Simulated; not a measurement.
# The cost of calculations on C5H6O3

C5H6O3 (SMILES O=COC1C=CCO1) has 14 atoms, and is taken here as neutral and with spin multiplicity 1. A run at the r²SCAN-D4/def2-SVP level (142 basis functions) finished in 1.9 s, on 4 threads of an Arm Neoverse V1. Every run below took under ten seconds.

Neighbour distances: C–O 1.19 to 1.45 Å, C–C 1.32 to 1.50 Å, C–H 1.07 to 1.10 Å. Single points, run with an electronic-structure code. Hardware for each run: 4 threads of an Arm Neoverse V1.
- r²SCAN-D4 (def2-SVP, 142 functions; no search from other starts): 1.9 s; energy −419.24553 hartree
- HF (STO-3G, 46 functions): 0.20 s; energy −412.00466 hartree

No ratio is drawn from the two times, since the runs differ in settings.

The r²SCAN-D4/def2-SVP run was launched with `dft run input.yaml --threads 4 --pin off --max-ram 7830MiB --events-out events.jsonl --progress --plain --runs-dir runs`.

Times are wall-clock times, each measured once on a shared host, where other jobs can slow it. The program was a development build of December 2026, and later builds may differ in speed. Unless noted, its times include a search for a lower state from other starts. Results belong to these settings; their convergence is not shown here.
